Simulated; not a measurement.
# Timings for Rb2Pt: PBE and r²SCAN

The system is a crystal of composition Rb2Pt. A run at the r²SCAN level (6 atoms, 6×6×4 k mesh) took 1.8 min, on 1 thread of an Arm Neoverse N1. Every run below took under five minutes.

Starting cell: 6 atoms, space group Cmc2_1, edges of 5.945, 5.945 and 8.012 Å, angles of 90°, 90° and 130.7°, 35.80 Å³ per atom. Relaxation of cell and atoms, run with an electronic-structure code. Settings: plane waves to 420 eV with PAW; a 4×4×2 k mesh; no spin polarisation. PBE took 59 s on 1 thread of an Arm Neoverse N1. Result: relaxed volume 36.91 Å³/atom, gap 1.14 eV.

Another cell: 6 atoms, edges of 5.667, 5.667 and 7.774 Å, angles of 90°, 90° and 120.1°, 36.00 Å³ per atom. Single point with forces and stress, computed with an electronic-structure code. Settings: plane waves to 500 eV with PAW; a 6×6×4 k mesh; no spin polarisation. r²SCAN took 1.8 min on 1 thread of an Arm Neoverse N1. Result: gap 1.59 eV, pressure −0.9 GPa.

The r²SCAN run was launched with `dft run input.yaml --threads 1 --pin off --max-ram 2560MiB --backend cpu --events-out ev --progress --plain --runs-dir out`.

Times are wall-clock times, each measured once on a shared host, where other jobs can slow it. The program was a development build of December 2026, and later builds may differ in speed. Gaps are read on the k mesh, which can miss the band edges. Results belong to these settings; their convergence is not shown here.
